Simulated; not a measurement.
# How long does PBE0 take for C6H14GeN2?

C6H14GeN2 has 23 atoms, and is taken here with a charge of −1 and with spin multiplicity 2. A run at the PBE0-D4/def2-TZVP level (380 basis functions) finished in 43 s, on 4 threads of an Arm Neoverse V2. Every run below took under a minute.

Neighbour distances include: Ge–N 1.84 Å, Ge–C 1.95 Å, C–N 1.45 Å, C–C 1.34 Å. Single points, run with an electronic-structure code. Settings: def2-TZVP (380 functions); unrestricted; no search from other starts. Each one ran with 4 threads of an Arm Neoverse V2.
- PBE-D4 (started from an earlier run): 13 s; energy −2422.88146 hartree
- PBE0-D4: 43 s; energy −2422.96516 hartree
- r²SCAN0-D4 (started from an earlier run): 58 s; energy −2423.36135 hartree

No ratio to PBE-D4 is drawn for PBE0-D4 or r²SCAN0-D4, because of different settings or a start from an earlier run. The highest filled level lies above zero in at least one run, where the extra charge is then held only by the finite basis.

The PBE0-D4 run was launched with `dft run in.yaml --threads 4 --pin off --events-out ev --progress --plain --max-ram 6963MiB`.

Times are wall-clock times, each measured once on a shared host, where other jobs can slow it. The program was a development build of December 2026, and later builds may differ in speed. Results belong to these settings; their convergence is not shown here.
